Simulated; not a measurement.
CH6AlGaO at 11 levels of theory: results, times and hardware

CH6AlGaO (SMILES [CH3][AlH][O][GaH2]) has 10 atoms, and is taken here as neutral and with spin multiplicity 1. A run at the CCSD(T)/def2-TZVPP level (236 basis functions) needed 40 s, on 4 threads of an AMD EPYC 9R45 (Zen 5). Every run below took under a minute.

Neighbour distances include: Ga–O 1.77 Å, Al–O 1.68 Å, Al–C 1.95 Å, Ga–H 1.56 Å. Single points, run with an electronic-structure code. Each run used 4 threads of an AMD EPYC 9R45 (Zen 5).

Method     Basis                       Energy (hartree)  Correlation energy (hartree)  HOMO–LUMO gap (eV)  Dipole (D)  Wall time  Notes
LDA        def2-TZVPP (236 functions)  −2279.31894       –                             4.28                –           0.60 s
revPBE-D4  def2-TZVPP (236 functions)  −2284.13250       –                             4.51                –           0.75 s
B97M-V     def2-TZVPP (236 functions)  −2283.91134       –                             4.85                –           2.6 s
r²SCAN-D4  def2-TZVPP (236 functions)  −2284.25303       –                             5.02                0.75        1.8 s      also forces
BHLYP-D4   def2-TZVPP (236 functions)  −2284.27634       –                             8.41                –           1.2 s
HSE06-D4   def2-TZVPP (236 functions)  −2283.83829       –                             5.73                –           1.4 s
PBE0-D4    def2-TZVPP (236 functions)  −2283.85170       –                             6.50                –           1.1 s
B2PLYP     def2-TZVPP (236 functions)  −2283.78433       –                             –                   –           2.1 s      16 frozen orbitals
MP2        def2-QZVPP (453 functions)  −2282.59317       −1.01040                      –                   –           7.5 s      16 frozen orbitals
RPA@PBE    def2-TZVPP (236 functions)  −2282.65717       −1.19715                      –                   –           2.1 s      16 frozen orbitals
CCSD(T)    def2-TZVPP (236 functions)  −2282.31126       −0.78260                      –                   –           40 s       16 frozen orbitals

With matching settings and hardware, B2PLYP/def2-TZVPP took about 0.81 times as long as B97M-V/def2-TZVPP, RPA@PBE/def2-TZVPP about 0.81 times and CCSD(T)/def2-TZVPP about 15 times. A ratio under one can come from fewer iterations or a quieter host. No ratio to B97M-V/def2-TZVPP is drawn for MP2/def2-QZVPP, since the runs differ in settings.

The CCSD(T)/def2-TZVPP run was launched with:
    dft run in.yaml --threads 4 --pin off --events-out ev --progress --plain --max-ram 10444MiB

Each time is the wall time of a single run on a shared host, where other jobs can slow it. The times of the program are those of a development build of December 2026. Unless noted, its times include a search for a lower state from other starts. Results belong to these settings; their convergence is not shown here.
